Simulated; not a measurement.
# How long does CCSD(T) take for CH3NaOSi?

CH3NaOSi has 7 atoms, and is taken here as neutral and with spin multiplicity 1. A run at the CCSD(T)/def2-TZVPP level (178 basis functions) needed 55 s, on 2 threads of an Arm Neoverse V2.

Neighbour distances include: Na–Si 2.74 Å, Si–C 1.92 Å, Na–O 2.25 Å, Na–C 2.72 Å. Single points, run with an electronic-structure code. Settings: def2-TZVPP (178 functions). Each one ran with 2 threads of an Arm Neoverse V2.

| Method | Energy (hartree) | Correlation energy (hartree) | HOMO–LUMO gap (eV) | Wall time | Notes |
| --- | --- | --- | --- | --- | --- |
| PBE-D4 | −566.56727 | – | – | 2.2 s |  |
| r²SCAN-D4 | −566.84040 | – | – | 4.0 s |  |
| B3LYP-D4 | −567.00203 | – | – | 3.0 s |  |
| PBE0-D4 | −566.60578 | – | 3.79 | 3.3 s |  |
| ωB97M-V | −566.87731 | – | – | 11 s |  |
| CCSD(T) | −566.04007 | −0.74533 | – | 55 s | 8 frozen orbitals |

With matching settings and hardware, r²SCAN-D4 took about 1.9 times as long as PBE-D4, ωB97M-V about 4.9 times and CCSD(T) about 25 times.

The CCSD(T) run was launched with `dft run in.yaml --threads 2 --pin off --events-out ev --progress --plain --max-ram 4352MiB`.

Each time is the wall time of a single run on a host shared with other jobs, which makes it rough. The times of the program are those of a development build of December 2026. Unless noted, its times include a search for a lower state from other starts. Results belong to these settings; their convergence is not shown here.
